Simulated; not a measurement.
# The cost of calculations on C3H7NaO2

C3H7NaO2 has 13 atoms, and is taken here as neutral and with spin multiplicity 1. A run at the r²SCAN-D4/def2-SVP level (120 basis functions) took 1.9 s, on 2 threads of an Intel Xeon Platinum 8488C (Sapphire Rapids).

Neighbour distances include: Na–O 1.88 to 2.13 Å, Na–C 2.37 to 2.89 Å, C–O 1.31 to 1.49 Å, C–C 1.52 Å. Single points, computed with an electronic-structure code. Each one ran with 2 threads of an Intel Xeon Platinum 8488C (Sapphire Rapids).

| Method | Basis | Energy (hartree) | Wall time | Notes |
| --- | --- | --- | --- | --- |
| r²SCAN-D4 | def2-SVP (120 functions) | −430.83881 | 1.9 s | no search from other starts |
| HF | STO-3G (41 functions) | −423.85031 | 0.24 s |  |

No ratio is drawn from the two times, since the runs differ in settings.

The r²SCAN-D4/def2-SVP run was launched with `dft run input.yaml --threads 2 --pin off --max-ram 4350MiB --events-out events.jsonl --progress --plain --runs-dir runs`.

Each time is the wall time of a single run on a shared host, where other jobs can slow it. The program was a development build of December 2026, and later builds may differ in speed. Unless noted, its times include a search for a lower state from other starts. The results hold for the settings shown, and need not be converged.
